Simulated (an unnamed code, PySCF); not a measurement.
CH3F3OSi at 14 levels of theory: results, times and hardware

CH3F3OSi (SMILES CO[Si](F)(F)F) has 9 atoms, and is taken here as neutral and with spin multiplicity 1. A run at the CCSD(T)/def2-TZVPP level (239 basis functions) needed 1.9 min in the unnamed code, on 4 threads of an Intel Xeon Platinum 8488C (Sapphire Rapids).

Neighbour distances: Si–F 1.57 Å, Si–O 1.60 Å, C–O 1.42 Å, C–H 1.09 Å. Single points, computed with the unnamed code. Hardware for each run: 4 threads of an Intel Xeon Platinum 8488C (Sapphire Rapids).

Method     Basis                       Energy (hartree)  Correlation energy (hartree)  HOMO–LUMO gap (eV)  Dipole (D)  Wall time  Notes
LDA        def2-TZVPP (239 functions)  −700.64693        –                             7.36                –           0.95 s
BLYP-D4    def2-TZVPP (239 functions)  −704.56467        –                             7.46                –           1.4 s
B97M-V     def2-TZVPP (239 functions)  −704.40489        –                             8.31                –           5.5 s
r²SCAN-D4  def2-TZVPP (239 functions)  −704.40529        –                             8.48                2.39        3.0 s      also forces
BHLYP-D4   def2-TZVPP (239 functions)  −704.45742        –                             12.57               –           2.0 s
HSE06-D4   def2-TZVPP (239 functions)  −704.05158        –                             9.41                –           2.1 s
PBE0-D4    def2-TZVPP (239 functions)  −704.07583        –                             10.19               –           2.1 s
B2PLYP     def2-TZVPP (239 functions)  −704.25695        –                             –                   –           3.3 s      10 frozen orbitals
MP2        def2-QZVPP (445 functions)  −703.60151        −1.37421                      –                   –           14 s       10 frozen orbitals
RPA@PBE    def2-TZVPP (239 functions)  −704.04137        −1.91930                      –                   –           3.5 s      10 frozen orbitals
CCSD(T)    def2-TZVPP (239 functions)  −703.51303        −1.31624                      –                   –           1.9 min    10 frozen orbitals

At the same numerical settings on the same kind of machine, B2PLYP/def2-TZVPP took about 2.4 times as long as BLYP-D4/def2-TZVPP, RPA@PBE/def2-TZVPP about 2.5 times and CCSD(T)/def2-TZVPP about 80 times. No ratio to BLYP-D4/def2-TZVPP is drawn for r²SCAN-D4/def2-TZVPP or MP2/def2-QZVPP, since the runs differ in settings.

Neighbour distances: Si–F 1.57 Å, Si–O 1.60 Å, C–O 1.42 Å, C–H 1.09 Å. Single points, run with PySCF 2.14.0. Settings: density fitting. Each one ran with 2 threads of an Intel Xeon 6975P-C (Granite Rapids).

Method     Basis                       Energy (hartree)  Correlation energy (hartree)  HOMO–LUMO gap (eV)  Dipole (D)  Notes
PBE-D4     def2-TZVPP (239 functions)  −704.04076        –                             7.52                2.32
r²SCAN-D4  def2-TZVPP (239 functions)  −704.40543        –                             8.48                2.37
ωB97M-V    def2-TZVPP (239 functions)  −704.48334        –                             14.27               2.42
PBE-QIDH   def2-TZVPP (239 functions)  −703.94649        –                             –                   –           10 frozen orbitals
MP2        def2-TZVPP (239 functions)  −703.45729        −1.26068                      –                   –           10 frozen orbitals
CCSD(T)    def2-TZVP (210 functions)   −703.50327        −1.30814                      –                   –           10 frozen orbitals

The CCSD(T)/def2-TZVPP run was launched with:
    dft run in.yaml --threads 4 --pin off --events-out ev --progress --plain --max-ram 10444MiB

Times are wall-clock times, each measured once on a shared host, where other jobs can slow it. The times of the unnamed code are those of a development build of December 2026. Unless noted, its times include a search for a lower state from other starts. Results belong to these settings; their convergence is not shown here.
